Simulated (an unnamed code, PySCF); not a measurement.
# C7H4FN: results and run times by method

C7H4FN (SMILES N#Cc1ccc(F)cc1) has 13 atoms, and is taken here as neutral and with spin multiplicity 1. A run at the MP2/def2-TZVPP level (335 basis functions) needed 49 s in the unnamed code, on 2 threads of an Intel Xeon at 2.5 GHz (Skylake/Cascade Lake).

Neighbour distances: C–F 1.34 Å, C–N 1.17 Å, C–C 1.40 to 1.43 Å, C–H 1.10 Å. Single points, run with the unnamed code. Hardware for each run: 2 threads of an Intel Xeon at 2.5 GHz (Skylake/Cascade Lake).

| Method | Basis | Energy (hartree) | Correlation energy (hartree) | HOMO–LUMO gap (eV) | Dipole (D) | Wall time | Notes |
| --- | --- | --- | --- | --- | --- | --- | --- |
| PBE0 | def2-SVPD (215 functions) | −422.95797 | – | 5.99 | 3.25 | 20 s | also forces |
| MP2 | def2-TZVPP (335 functions) | −422.95153 | −1.51371 | – | – | 49 s | 9 frozen orbitals |
| CCSD(T) | def2-SVP (146 functions) | −422.27400 | −1.31782 | – | – | 99 s | 9 frozen orbitals |

No ratio to PBE0/def2-SVPD is drawn for MP2/def2-TZVPP or CCSD(T)/def2-SVP, since the runs differ in settings.

Another geometry was used too. Neighbour distances: C–F 1.33 Å, C–N 1.15 Å, C–C 1.38 to 1.43 Å, C–H 1.08 Å. NMR calculations, computed with PySCF 2.14.0 (with in-house routines). Settings: pcSseg-2 (380 functions); density fitting. Each one ran with 1 thread of an Arm Neoverse V1.

| Method | Mean C shielding (ppm) | Mean H shielding (ppm) | HOMO–LUMO gap (eV) |
| --- | --- | --- | --- |
| KT3 | 56.6 | 24.25 | 4.35 |
| B97-2 | 50.3 | 24.02 | 5.90 |

Another geometry was used too. Neighbour distances: C–F 1.34 Å, C–N 1.15 Å, C–C 1.38 to 1.41 Å, C–H 1.08 Å. Single point, computed with the unnamed code. Settings: def2-SVP (146 functions); no search from other starts. r²SCAN-D4 took 5.4 s on 2 threads of an Intel Xeon at 2.5 GHz (Skylake/Cascade Lake). Result: energy −423.18386 hartree, HOMO–LUMO gap 4.64 eV.

The MP2/def2-TZVPP run was launched with `dft run input.yaml --threads 2 --pin off --max-ram 5220MiB --events-out events.jsonl --progress --plain --runs-dir runs`.

Times are wall-clock times, each measured once on a shared host, where other jobs can slow it. The times of the unnamed code are those of a development build of December 2026. Unless noted, its times include a search for a lower state from other starts. Results belong to these settings; their convergence is not shown here.
